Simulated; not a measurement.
# The cost of calculations on GaAl24C3H11O37

The system is a slab of composition GaAl24C3H11O37. A run at the HSE06-D3(BJ) level (76 atoms, 1×1×1 k mesh) finished in 18 s, on one NVIDIA H100 GPU and 4 threads of an AMD EPYC 7R13 (Zen 3). Every run below took under a minute.

Cell: 76 atoms, edges of 9.518, 9.518 and 21.506 Å, angles of 90°, 90° and 120°. Single points, computed with an electronic-structure code. Settings: a 1×1×1 k mesh; no spin polarisation. Each one ran with one NVIDIA H100 GPU and 4 threads of an AMD EPYC 7R13 (Zen 3).
- PBE-D3(BJ) (plane waves to 420 eV with PAW; also forces): 6.4 s; gap 0.65 eV, largest force 6.148 eV/Å
- r²SCAN+rVV10 (plane waves to 500 eV with PAW; also forces): 16 s; gap 0.78 eV, largest force 7.281 eV/Å
- HSE06-D3(BJ) (plane waves to 420 eV with PAW): 18 s; gap 1.63 eV

No ratio to PBE-D3(BJ) is drawn for r²SCAN+rVV10 or HSE06-D3(BJ), since the runs differ in settings. From PBE-D3(BJ) to HSE06-D3(BJ) the gap goes from 0.65 to 1.63 eV. The forces show that the atoms are well away from equilibrium.

Times are wall-clock times, each measured once on a shared host, where other jobs can slow it. Other jobs may have used the GPU too. The program was a development build of December 2026, and later builds may differ in speed. Gaps lie between the cell's highest filled and lowest empty level on the k mesh. The 1×1×1 mesh is coarse, and a denser one would cost more. The results hold for the settings shown, and need not be converged.
